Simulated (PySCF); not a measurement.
# Timings for C5H11NOSi: BHandHLYP and PBE0

C5H11NOSi (SMILES CC(C)(CC#N)O[SiH3]) has 19 atoms, and is taken here as neutral and with spin multiplicity 1. An NMR calculation at the PBE0/pcSseg-1 level (198 basis functions) needed 37 s in PySCF, on 1 thread of an Arm Neoverse V1. Every run below took under a minute.

Neighbour distances include: Si–O 1.62 Å, C–O 1.40 Å, C–N 1.14 Å, C–C 1.44 to 1.55 Å. NMR calculations with field gradients, run with PySCF 2.14.0 (with in-house routines). Settings: pcSseg-1 (198 functions); density fitting. Each run used 1 thread of an Arm Neoverse V1.
- BHandHLYP: 34 s; mean C shielding 128.9 ppm, mean H shielding 29.37 ppm, HOMO–LUMO gap 10.81 eV
- PBE0: 37 s; mean C shielding 128.9 ppm, mean H shielding 29.08 ppm, HOMO–LUMO gap 8.54 eV

Each time is the wall time of a single run on a shared host, where other jobs can slow it. Results belong to these settings; their convergence is not shown here.
